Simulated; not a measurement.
# What PBE and r²SCAN cost for Li2Ca

The system is a crystal of composition Li2Ca. A run at the r²SCAN level (6 atoms, 8×8×8 k mesh) took 13 s, on 1 thread of an AMD EPYC 9R45 (Zen 5). Every run below took under a minute.

Starting cell: 6 atoms, space group Imma, edges of 5.278 Å, angles of 133.3°, 103.6° and 94.5°, 16.30 Å³ per atom. Relaxation of cell and atoms, computed with an electronic-structure code. Settings: plane waves to 420 eV with PAW; a 5×5×5 k mesh; no spin polarisation. PBE took 12 s on 1 thread of an AMD EPYC 9R45 (Zen 5). Result: relaxed volume 27.43 Å³/atom, no gap.

Another cell: 6 atoms, space group Imma, edges of 6.345 Å, angles of 134.7°, 103.1° and 94°, 27.82 Å³ per atom. Single point with forces and stress, run with an electronic-structure code. Settings: plane waves to 500 eV with PAW; an 8×8×8 k mesh; no spin polarisation. r²SCAN took 13 s on 1 thread of an AMD EPYC 9R45 (Zen 5). Result: no gap, pressure 0.4 GPa, largest force 0.012 eV/Å.

The r²SCAN run was launched with `dft run input.yaml --threads 1 --pin off --max-ram 2560MiB --backend cpu --events-out ev --progress --plain --runs-dir out`.

Times are wall-clock times, each measured once on a shared host, where other jobs can slow it. The times of the program are those of a development build of December 2026. The results hold for the settings shown, and need not be converged.
